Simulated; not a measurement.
# The cost of calculations on SiPHF2

SiPHF2 (SMILES F[Si](F)=P) has 5 atoms, and is taken here as neutral and with spin multiplicity 1. A run at the CCSD(T)/def2-TZVPP level (160 basis functions) needed 26 s, on 2 threads of an Arm Neoverse V2.

Neighbour distances: Si–P 2.06 Å, Si–F 1.60 Å, P–H 1.43 Å. Single points, computed with an electronic-structure code. Each one ran with 2 threads of an Arm Neoverse V2.

| Method | Basis | Energy (hartree) | Correlation energy (hartree) | HOMO–LUMO gap (eV) | Dipole (D) | Wall time | Notes |
| --- | --- | --- | --- | --- | --- | --- | --- |
| PBE0 | def2-TZVPD (175 functions) | −830.90032 | – | 5.38 | 0.46 | 3.6 s | also forces |
| CCSD(T) | def2-TZVPP (160 functions) | −830.14054 | −0.80416 | – | – | 26 s | 12 frozen orbitals |

No cost ratio is given, since the runs differ in settings.

Another geometry was used too. Neighbour distances: Si–P 2.08 Å, Si–F 1.59 to 1.60 Å, P–H 1.40 Å. Single point, computed with an electronic-structure code. Settings: def2-SVP (69 functions); no search from other starts. r²SCAN-D4 took 1.1 s on 2 threads of an Arm Neoverse V2. Result: energy −830.71830 hartree, HOMO–LUMO gap 4.30 eV.

The CCSD(T)/def2-TZVPP run was launched with `dft run input.yaml --threads 2 --pin off --max-ram 4350MiB --events-out events.jsonl --progress --plain --runs-dir runs`.

Times are wall-clock times, each measured once on a host shared with other jobs, which makes it rough. The times of the program are those of a development build of December 2026. Unless noted, its times include a search for a lower state from other starts. Results belong to these settings; their convergence is not shown here.
